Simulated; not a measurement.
# How long does CCSD(T) take for C2H4ClO?

C2H4ClO (SMILES CC=O.[Cl-]) has 8 atoms, and is taken here with a charge of −1 and with spin multiplicity 1. A run at the CCSD(T)/def2-TZVPPD level (233 basis functions) took 74 s, on 4 threads of an Arm Neoverse V1. Every run below took under five minutes.

Neighbour distances: C–O 1.21 Å, C–C 1.49 Å, C–H 1.09 to 1.11 Å. No bond of normal length joins Cl and C2H4O, which come within 2.63 Å. Single points, computed with an electronic-structure code. Each run used 4 threads of an Arm Neoverse V1.

| Method | Basis | Energy (hartree) | Correlation energy (hartree) | Wall time | Notes |
| --- | --- | --- | --- | --- | --- |
| BLYP-D4 | def2-TZVPPD (233 functions) | −614.15704 | – | 1.8 s |  |
| PBE-D4 | def2-TZVPPD (233 functions) | −613.82507 | – | 1.6 s |  |
| B97M-V | def2-TZVPPD (233 functions) | −614.05404 | – | 6.0 s |  |
| r²SCAN-D4 | def2-TZVPPD (233 functions) | −614.07724 | – | 3.0 s |  |
| HF | STO-3G (28 functions) | −605.43669 | – | 0.10 s |  |
| B3LYP-D4 | def2-TZVPPD (233 functions) | −614.22828 | – | 2.1 s |  |
| HSE06-D4 | def2-TZVPPD (233 functions) | −613.85071 | – | 2.0 s |  |
| ωB97M-V | def2-TZVPPD (233 functions) | −614.10890 | – | 6.5 s |  |
| B2PLYP | def2-TZVPPD (233 functions) | −613.94605 | – | 4.2 s | 8 frozen orbitals |
| MP2 | def2-QZVPPD (403 functions) | −613.41480 | −0.83428 | 15 s | 8 frozen orbitals |
| CCSD(T) | def2-TZVPPD (233 functions) | −613.40684 | −0.84486 | 74 s | 8 frozen orbitals |

With matching settings and hardware, ωB97M-V/def2-TZVPPD took about 4.1 times as long as PBE-D4/def2-TZVPPD, B2PLYP/def2-TZVPPD about 2.6 times and CCSD(T)/def2-TZVPPD about 46 times. No ratio to PBE-D4/def2-TZVPPD is drawn for MP2/def2-QZVPPD, since the runs differ in settings.

The CCSD(T)/def2-TZVPPD run was launched with `dft run in.yaml --threads 4 --pin off --events-out ev --progress --plain --max-ram 9574MiB`.

Times are wall-clock times, each measured once on a host shared with other jobs, which makes it rough. The times of the program are those of a development build of December 2026. Unless noted, its times include a search for a lower state from other starts. The results hold for the settings shown, and need not be converged.
